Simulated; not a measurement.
# Timings for NaB2H3S: PBE, CCSD(T) and more

NaB2H3S has 7 atoms, and is taken here as neutral and with spin multiplicity 1. A run at the CCSD(T)/def2-TZVPP level (178 basis functions) took 45 s, on 2 threads of an Arm Neoverse V2. Every run below took under a minute.

Neighbour distances include: B–S 1.75 Å, Na–B 2.49 to 2.69 Å, B–B 1.54 Å, S–H 1.36 Å. Single points, computed with an electronic-structure code. Settings: def2-TZVPP (178 functions). Each one ran with 2 threads of an Arm Neoverse V2.
- PBE-D4: 2.4 s; energy −611.63510 hartree
- r²SCAN-D4: 4.7 s; energy −611.91057 hartree
- B3LYP-D4: 3.0 s; energy −612.05448 hartree
- PBE0-D4: 3.1 s; energy −611.69123 hartree, HOMO–LUMO gap 3.29 eV
- ωB97M-V: 11 s; energy −611.93029 hartree
- CCSD(T) (8 frozen orbitals): 45 s; energy −611.13270 hartree, correlation energy −0.63518 hartree

At the same numerical settings on the same kind of machine, r²SCAN-D4 took about 2.0 times as long as PBE-D4, ωB97M-V about 4.5 times and CCSD(T) about 19 times.

The CCSD(T) run was launched with `dft run in.yaml --threads 2 --pin off --events-out ev --progress --plain --max-ram 4352MiB`.

Each time is the wall time of a single run on a host shared with other jobs, which makes it rough. The program was a development build of December 2026, and later builds may differ in speed. Unless noted, its times include a search for a lower state from other starts. The results hold for the settings shown, and need not be converged.
